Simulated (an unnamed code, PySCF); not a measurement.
C2H10N2OSi2 at 5 levels of theory: results, times and hardware

C2H10N2OSi2 (SMILES [SiH3]O[SiH]1NCCN1) has 17 atoms, and is taken here as neutral and with spin multiplicity 1. A run at the CCSD(T)/def2-SVP level (156 basis functions) took 37 s in the unnamed code, on 4 threads of an Arm Neoverse V1.

Neighbour distances include: Si–O 1.61 to 1.62 Å, Si–N 1.71 to 1.72 Å, C–N 1.45 Å, C–C 1.53 Å. NMR calculations, run with PySCF 2.14.0 (with in-house routines). Settings: density fitting. Each run used 1 thread of an Arm Neoverse V1.

Method  Basis                         Mean C shielding (ppm)  Mean H shielding (ppm)  HOMO–LUMO gap (eV)  Notes
BLYP    ANO-RCC-VDZP (156 functions)  136.1                   28.11                   4.47
PBE0    pcSseg-1 (183 functions)      141.0                   28.22                   6.95                also field gradients

Another geometry was used too. Neighbour distances include: Si–O 1.67 to 1.68 Å, Si–N 1.74 Å, C–N 1.46 to 1.47 Å, C–C 1.54 Å. Single points, run with the unnamed code. Hardware for each run: 4 threads of an Arm Neoverse V1.

Method   Basis                       Energy (hartree)  Correlation energy (hartree)  Wall time  Notes
MP2      def2-TZVPP (379 functions)  −844.69434        −1.23429                      12 s       15 frozen orbitals
CCSD(T)  def2-SVP (156 functions)    −844.01973        −1.08777                      37 s       15 frozen orbitals

No ratio is drawn from the two times, since the runs differ in settings.

Neighbour distances include: Si–O 1.61 to 1.62 Å, Si–N 1.71 to 1.72 Å, C–N 1.45 Å, C–C 1.53 Å. Single point, run with the unnamed code. Settings: def2-SVP (156 functions); no search from other starts. r²SCAN-D4 took 2.5 s on 4 threads of an Arm Neoverse V1. Result: energy −845.47372 hartree.

The CCSD(T)/def2-SVP run was launched with:
    dft run input.yaml --threads 4 --pin off --max-ram 7830MiB --events-out events.jsonl --progress --plain --runs-dir runs

Each time is the wall time of a single run on a shared host, where other jobs can slow it. The times of the unnamed code are those of a development build of December 2026. Unless noted, its times include a search for a lower state from other starts. The results hold for the settings shown, and need not be converged.
